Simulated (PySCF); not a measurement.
# How long does PBE0 take for C5H10O?

C5H10O (SMILES CC=COCC) has 16 atoms, and is taken here as neutral and with spin multiplicity 1. A TDDFT calculation at the PBE0/def2-SVPD level (203 basis functions) finished in 49 s in PySCF, on 1 thread of an Arm Neoverse N1. Every run below took under a minute.

Neighbour distances: C–O 1.36 to 1.41 Å, C–C 1.33 to 1.52 Å, C–H 1.08 to 1.10 Å. TDDFT calculations with polarisability, run with PySCF 2.14.0 (with in-house routines). Settings: density fitting. Each one ran with 1 thread of an Arm Neoverse N1.
- revPBE (pcSseg-1, 152 functions; 1 singlet and 2 triplets): 30 s; lowest singlet excitation 6.01 eV, HOMO–LUMO gap 5.38 eV
- PBE0 (def2-SVPD, 203 functions; 6 singlets and 2 triplets; also fields on a grid): 49 s; lowest singlet excitation 6.11 eV, HOMO–LUMO gap 7.21 eV

No cost ratio is given, since the runs differ in settings.

Times are wall-clock times, each measured once on a host shared with other jobs, which makes it rough. The results hold for the settings shown, and need not be converged.
